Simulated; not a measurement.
How long does CCSD(T) take for CH4FNbO2?

CH4FNbO2 (SMILES [CH3][Nb](=[O])([OH])[F]) has 9 atoms, and is taken here as neutral and with spin multiplicity 1. A run at the CCSD(T)/def2-TZVPP level (236 basis functions) took 2.1 min, on 4 threads of an Intel Xeon at 2.6 GHz. Every run below took under five minutes.

Neighbour distances include: Nb–F 1.87 Å, Nb–O 1.69 to 1.89 Å, Nb–C 2.15 Å, O–H 0.96 Å. Single points, run with an electronic-structure code. Settings: core potential. Hardware for each run: 4 threads of an Intel Xeon at 2.6 GHz.

Method        Basis                        Energy (hartree)  Correlation energy (hartree)  HOMO–LUMO gap (eV)  Dipole (D)  Wall time  Notes
BLYP-D4       def2-TZVPP (236 functions)   −348.07678        –                             4.54                –           1.8 s
revPBE-D4     def2-TZVPP (236 functions)   −348.10430        –                             4.61                –           1.7 s
B97M-V        def2-TZVPP (236 functions)   −348.05015        –                             5.14                –           5.5 s
r²SCAN-D4     def2-TZVPP (236 functions)   −348.02481        –                             5.03                2.37        3.3 s      also forces
CAM-B3LYP-D4  def2-TZVPP (236 functions)   −347.98685        –                             9.39                –           2.6 s
HSE06-D4      def2-TZVPP (236 functions)   −347.78913        –                             6.08                –           2.5 s
PBE0-D4       def2-TZVPP (236 functions)   −347.80329        –                             6.86                –           2.1 s
PBE-QIDH      def2-TZVPP (236 functions)   −347.70243        –                             –                   –           4.4 s      4 frozen orbitals
MP2           def2-mTZVPP (144 functions)  −346.96045        −0.97732                      –                   –           7.5 s      8 frozen orbitals; no search from other starts; also forces
RPA@PBE       def2-TZVPP (236 functions)   −348.00556        −2.05925                      –                   –           4.5 s      4 frozen orbitals
CCSD(T)       def2-TZVPP (236 functions)   −347.46497        −1.43097                      –                   –           2.1 min    4 frozen orbitals

At the same numerical settings on the same kind of machine, PBE-QIDH/def2-TZVPP took about 2.5 times as long as BLYP-D4/def2-TZVPP, RPA@PBE/def2-TZVPP about 2.6 times and CCSD(T)/def2-TZVPP about 72 times. No ratio to BLYP-D4/def2-TZVPP is drawn for r²SCAN-D4/def2-TZVPP or MP2/def2-mTZVPP, since the runs differ in settings.

The CCSD(T)/def2-TZVPP run was launched with:
    dft run in.yaml --threads 4 --pin off --events-out ev --progress --plain --max-ram 10444MiB

Each time is the wall time of a single run on a shared host, where other jobs can slow it. The program was a development build of December 2026, and later builds may differ in speed. Unless noted, its times include a search for a lower state from other starts. The results hold for the settings shown, and need not be converged.
